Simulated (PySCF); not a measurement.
How long does PBE0 take for C6H9F?

C6H9F (SMILES C=C=CCC(C)F) has 16 atoms, and is taken here as neutral and with spin multiplicity 1. An NMR calculation at the PBE0/pcSseg-1 level (164 basis functions) took 17 s in PySCF, on 1 thread of an Intel Xeon 6975P-C (Granite Rapids). Every run below took under a minute.

Neighbour distances: C–F 1.38 Å, C–C 1.31 to 1.52 Å, C–H 1.10 to 1.11 Å. NMR calculations, run with PySCF 2.14.0 (with in-house routines). Settings: pcSseg-1 (164 functions); density fitting. Each run used 1 thread of an Intel Xeon 6975P-C (Granite Rapids).

Method  Mean C shielding (ppm)  Mean H shielding (ppm)  HOMO–LUMO gap (eV)  Wall time  Notes
B97-2   94.2                    28.32                   7.33                14 s
PBE0    93.7                    28.05                   7.66                17 s       continuum solvent, methanol

No ratio is drawn from the two times, since the runs differ in settings.

Times are wall-clock times, each measured once on a host shared with other jobs, which makes it rough. The results hold for the settings shown, and need not be converged.
